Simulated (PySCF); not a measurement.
# C9H18Ge: results and run times by method

C9H18Ge (SMILES CC1=C[CH](C(C)C)[GeH]([CH3])[CH2]1) has 28 atoms, and is taken here as neutral and with spin multiplicity 1. An NMR calculation at the PBE0/pcSseg-1 level (284 basis functions) finished in 3.2 min in PySCF, on 1 thread of an AMD EPYC. Every run below took under five minutes.

Neighbour distances: Ge–C 1.95 to 1.98 Å, C–C 1.35 to 1.54 Å, Ge–H 1.55 Å, C–H 1.10 to 1.11 Å. NMR calculations, run with PySCF 2.14.0 (with in-house routines). Settings: pcSseg-1 (284 functions); density fitting. Hardware for each run: 1 thread of an AMD EPYC.
- B97-2: 3.0 min; mean C shielding 133.0 ppm, mean H shielding 29.82 ppm, HOMO–LUMO gap 6.98 eV
- PBE0 (also field gradients): 3.2 min; mean C shielding 133.1 ppm, mean H shielding 29.72 ppm, HOMO–LUMO gap 7.27 eV

No ratio is drawn from the two times, since the runs differ in settings.

Each time is the wall time of a single run on a shared host, where other jobs can slow it. Results belong to these settings; their convergence is not shown here.
